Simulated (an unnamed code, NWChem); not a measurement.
C2H3BrFI: results and run times by method

C2H3BrFI (SMILES FCC(Br)I) has 8 atoms, and is taken here as neutral and with spin multiplicity 1. A run at the CCSD(T)/def2-TZVPP level (233 basis functions) needed 3.0 s in the unnamed code, on one NVIDIA H100 GPU and 2 threads of an AMD EPYC 7R13 (Zen 3).

Neighbour distances include: C–I 2.13 Å, C–Br 1.93 Å, C–F 1.37 Å, C–C 1.51 Å. Single points, computed with the unnamed code. Settings: core potential.

Method     Basis                       Energy (hartree)  Correlation energy (hartree)  HOMO–LUMO gap (eV)  Dipole (D)  Wall time  Hardware                                            Notes
BLYP-D4    def2-TZVPP (233 functions)  −3049.72961       –                             3.90                –           2.9 s      2 threads, AMD EPYC 7R13 (Zen 3)
revPBE-D4  def2-TZVPP (233 functions)  −3049.57438       –                             4.00                –           2.9 s      2 threads, AMD EPYC 7R13 (Zen 3)
B97M-V     def2-TZVPP (233 functions)  −3049.27569       –                             4.50                –           14 s       2 threads, AMD EPYC 7R13 (Zen 3)
r²SCAN-D4  def2-TZVPP (233 functions)  −3049.80376       –                             4.40                1.11        7.5 s      2 threads, AMD EPYC 7R13 (Zen 3)                    also forces
BHLYP-D4   def2-TZVPP (233 functions)  −3049.65309       –                             7.97                –           6.0 s      2 threads, AMD EPYC 7R13 (Zen 3)
HSE06-D4   def2-TZVPP (233 functions)  −3049.31668       –                             5.25                –           5.5 s      2 threads, AMD EPYC 7R13 (Zen 3)
PBE0-D4    def2-TZVPP (233 functions)  −3049.32256       –                             6.02                –           5.5 s      2 threads, AMD EPYC 7R13 (Zen 3)
B2PLYP     def2-TZVPP (233 functions)  −3049.11428       –                             –                   –           10 s       2 threads, AMD EPYC 7R13 (Zen 3)                    16 frozen orbitals
MP2        def2-QZVPP (432 functions)  −3048.01366       −1.90115                      –                   –           3.8 s      1 × NVIDIA H100 + 2 threads, AMD EPYC 7R13 (Zen 3)  16 frozen orbitals
RPA@PBE    def2-TZVPP (233 functions)  −3047.93925       −1.94611                      –                   –           9.5 s      2 threads, AMD EPYC 7R13 (Zen 3)                    16 frozen orbitals
CCSD(T)    def2-TZVPP (233 functions)  −3047.45151       −1.39744                      –                   –           3.0 s      1 × NVIDIA H100 + 2 threads, AMD EPYC 7R13 (Zen 3)  16 frozen orbitals

With matching settings and hardware, B97M-V/def2-TZVPP took about 4.9 times as long as BLYP-D4/def2-TZVPP, PBE0-D4/def2-TZVPP about 1.9 times and B2PLYP/def2-TZVPP about 3.5 times. No ratio to BLYP-D4/def2-TZVPP is drawn for some of the others, because of different hardware or settings or possibly different loads on the hosts.

The geometry is the same as above. Single points with forces, computed with NWChem 7.3.0. Settings: STO-3G (63 functions). Hardware for each run: 1 thread of an Intel Xeon Platinum 8488C (Sapphire Rapids).

Method  Energy (hartree)  Correlation energy (hartree)  HOMO–LUMO gap (eV)  Dipole (D)  Notes
PBE     −9573.02029       –                             4.99                1.44
HF      −9569.94436       –                             14.72               1.31
ωB97X   −9574.54337       –                             12.28               1.43
MP2     −9570.08563       −0.14128                      –                   –           30 frozen orbitals

The CCSD(T)/def2-TZVPP run was launched with:
    dft run in.yaml --threads 2 --pin off --events-out ev --progress --plain --max-ram 20480MiB --backend cuda --devices 0, --max-vram 18GiB

Times are wall-clock times, each measured once on a host shared with other jobs, which makes it rough. Other jobs may have used the GPU too. The times of the unnamed code are those of a development build of December 2026. Unless noted, its times include a search for a lower state from other starts. The results hold for the settings shown, and need not be converged.
